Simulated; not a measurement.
The cost of calculations on C3H10GeO3

C3H10GeO3 has 17 atoms, and is taken here with a charge of +1 and with spin multiplicity 2. A run at the PBE0-D4/def2-TZVP level (294 basis functions) finished in 2.3 min, on 4 threads of an Intel Xeon at 2.5 GHz. Every run below took under five minutes.

Neighbour distances: Ge–O 1.77 to 1.78 Å, C–O 1.41 to 1.42 Å, Ge–H 1.53 Å, C–H 1.10 to 1.11 Å. Single points, computed with an electronic-structure code. Settings: def2-TZVP (294 functions); unrestricted; no search from other starts. Each one ran with 4 threads of an Intel Xeon at 2.5 GHz.

Method   Energy (hartree)  Wall time  Notes
LDA      −2416.94082       13 s       started from an earlier run
PBE-D4   −2422.14127       15 s       started from an earlier run
PBE0-D4  −2422.18744       2.3 min

No ratio to PBE-D4 is drawn for PBE0-D4, since the runs differ in settings.

The PBE0-D4 run was launched with:
    dft run in.yaml --threads 4 --pin off --events-out ev --progress --plain --max-ram 4787MiB

Each time is the wall time of a single run on a shared host, where other jobs can slow it. The times of the program are those of a development build of December 2026. The results hold for the settings shown, and need not be converged.
